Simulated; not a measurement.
# What PBE and HSE06 cost for Hf7RuO16

The system is a supercell of composition Hf7RuO16 with a charge of +1 per cell. A run at the HSE06 level (24 atoms, 1×1×1 shifted k mesh) needed 44 s, on one NVIDIA H100 GPU and 2 threads of an AMD EPYC 7R13 (Zen 3), building on an earlier run. Every run below took under a minute.

Cell: 24 atoms, edges of 7.471, 6.784 and 7.336 Å, angles of 63.8°, 65.7° and 61.7°, 11.83 Å³ per atom. Single points with forces, computed with an electronic-structure code. Settings: a 1×1×1 shifted k mesh; spin-polarised; total moment held. Each run used one NVIDIA H100 GPU and 2 threads of an AMD EPYC 7R13 (Zen 3).

| Method | Basis | Gap (eV) | Largest force (eV/Å) | Net moment (μB) | Wall time | Notes |
| --- | --- | --- | --- | --- | --- | --- |
| PBE | PAW (an earlier set), 550 eV | 0.83 | 0.007 | 3.00 | 6.9 s |  |
| r²SCAN | PAW (an earlier set), 500 eV | 1.44 | 0.248 | 3.00 | 9.6 s |  |
| HSE06 | PAW (an earlier set), 420 eV | 2.64 | 0.838 | 3.00 | 44 s | started from an earlier run; also populations, field gradients and analysis of states |

No ratio to PBE is drawn for r²SCAN or HSE06, since the runs differ in settings.

Times are wall-clock times, each measured once on a shared host, where other jobs can slow it. Other jobs may have used the GPU too. The program was a development build of December 2026, and later builds may differ in speed. With spin, its times can include a search for a lower state. Gaps lie between the cell's highest filled and lowest empty level on the k mesh. The 1×1×1 mesh is coarse, and a denser one would cost more. Results belong to these settings; their convergence is not shown here.
